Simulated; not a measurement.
# C2H3NO: results and run times by method

C2H3NO has 7 atoms, and is taken here as neutral and with spin multiplicity 1. A run at the CCSD(T)/def2-TZVPP level (166 basis functions) finished in 32 s, on 2 threads of an Arm Neoverse V1. Every run below took under a minute.

Neighbour distances include: C–O 1.26 Å, C–N 1.32 Å, C–C 1.39 Å, N–H 1.00 to 1.01 Å. Single points, run with an electronic-structure code. Hardware for each run: 2 threads of an Arm Neoverse V1.

| Method | Basis | Energy (hartree) | Correlation energy (hartree) | HOMO–LUMO gap (eV) | Dipole (D) | Wall time | Notes |
| --- | --- | --- | --- | --- | --- | --- | --- |
| LDA | def2-TZVPP (166 functions) | −206.26406 | – | 2.55 | – | 0.90 s |  |
| BLYP-D4 | def2-TZVPP (166 functions) | −207.91808 | – | 2.76 | – | 1.6 s |  |
| B97M-V | def2-TZVPP (166 functions) | −207.92849 | – | 3.59 | – | 6.0 s |  |
| r²SCAN-D4 | def2-TZVPP (166 functions) | −207.84525 | – | 3.32 | 4.68 | 3.0 s | also forces |
| HF | def2-mTZVP (90 functions) | −206.72700 | – | – | 5.18 | 0.75 s | also forces |
| HSE06-D4 | def2-TZVPP (166 functions) | −207.70938 | – | 4.47 | – | 2.0 s |  |
| LC-ωPBE | def2-TZVPP (166 functions) | −207.81146 | – | 10.55 | – | 1.8 s |  |
| PBE0-D4 | def2-TZVPP (166 functions) | −207.71973 | – | 5.27 | – | 1.9 s |  |
| B2PLYP | def2-TZVPP (166 functions) | −207.79624 | – | – | – | 3.7 s | 4 frozen orbitals |
| MP2 | def2-QZVPP (318 functions) | −207.55525 | −0.79387 | – | – | 13 s | 4 frozen orbitals |
| RPA@PBE | def2-TZVPP (166 functions) | −207.87593 | −1.17926 | – | – | 3.1 s | 4 frozen orbitals |
| CCSD(T) | def2-TZVPP (166 functions) | −207.54632 | −0.79431 | – | – | 32 s | 4 frozen orbitals |

With matching settings and hardware, B2PLYP/def2-TZVPP took about 2.4 times as long as BLYP-D4/def2-TZVPP, RPA@PBE/def2-TZVPP about 2.0 times and CCSD(T)/def2-TZVPP about 21 times. No ratio to BLYP-D4/def2-TZVPP is drawn for r²SCAN-D4/def2-TZVPP or MP2/def2-QZVPP, since the runs differ in settings.

The CCSD(T)/def2-TZVPP run was launched with `dft run in.yaml --threads 2 --pin off --events-out ev --progress --plain --max-ram 4352MiB`.

Each time is the wall time of a single run on a host shared with other jobs, which makes it rough. The times of the program are those of a development build of December 2026. Unless noted, its times include a search for a lower state from other starts. The results hold for the settings shown, and need not be converged.
